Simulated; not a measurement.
How long does CCSD(T) take for C3H4F2Si?

C3H4F2Si (SMILES C=C=C(F)[SiH2]F) has 10 atoms, and is taken here as neutral and with spin multiplicity 1. A run at the CCSD(T)/def2-TZVPP level (253 basis functions) needed 3.6 min, on 4 threads of an Arm Neoverse V1. Every run below took under five minutes.

Neighbour distances include: Si–F 1.60 Å, Si–C 1.86 Å, C–F 1.36 Å, C–C 1.30 to 1.31 Å. Single points, run with an electronic-structure code. Hardware for each run: 4 threads of an Arm Neoverse V1.

Method     Basis                       Energy (hartree)  Correlation energy (hartree)  HOMO–LUMO gap (eV)  Dipole (D)  Wall time  Notes
LDA        def2-TZVPP (253 functions)  −602.52621        –                             4.49                –           1.3 s
BLYP-D4    def2-TZVPP (253 functions)  −605.99390        –                             4.60                –           2.1 s
B97M-V     def2-TZVPP (253 functions)  −605.89403        –                             5.16                –           9.5 s
r²SCAN-D4  def2-TZVPP (253 functions)  −605.85958        –                             5.02                2.57        4.9 s      also forces
HSE06-D4   def2-TZVPP (253 functions)  −605.56218        –                             6.05                –           3.3 s
LC-ωPBE    def2-TZVPP (253 functions)  −605.74343        –                             11.84               –           2.6 s
PBE0-D4    def2-TZVPP (253 functions)  −605.58360        –                             6.84                –           2.9 s
B2PLYP     def2-TZVPP (253 functions)  −605.70829        –                             –                   –           6.5 s      10 frozen orbitals
MP2        def2-QZVPP (475 functions)  −605.06655        −1.16361                      –                   –           27 s       10 frozen orbitals
RPA@PBE    def2-TZVPP (253 functions)  −605.51433        −1.70984                      –                   –           5.5 s      10 frozen orbitals
CCSD(T)    def2-TZVPP (253 functions)  −605.03184        −1.15225                      –                   –           3.6 min    10 frozen orbitals

With matching settings and hardware, B2PLYP/def2-TZVPP took about 5.0 times as long as LDA/def2-TZVPP, RPA@PBE/def2-TZVPP about 4.2 times and CCSD(T)/def2-TZVPP about 170 times. No ratio to LDA/def2-TZVPP is drawn for r²SCAN-D4/def2-TZVPP or MP2/def2-QZVPP, since the runs differ in settings.

The CCSD(T)/def2-TZVPP run was launched with:
    dft run in.yaml --threads 4 --pin off --events-out ev --progress --plain --max-ram 10444MiB

Each time is the wall time of a single run on a shared host, where other jobs can slow it. The program was a development build of December 2026, and later builds may differ in speed. Unless noted, its times include a search for a lower state from other starts. Results belong to these settings; their convergence is not shown here.
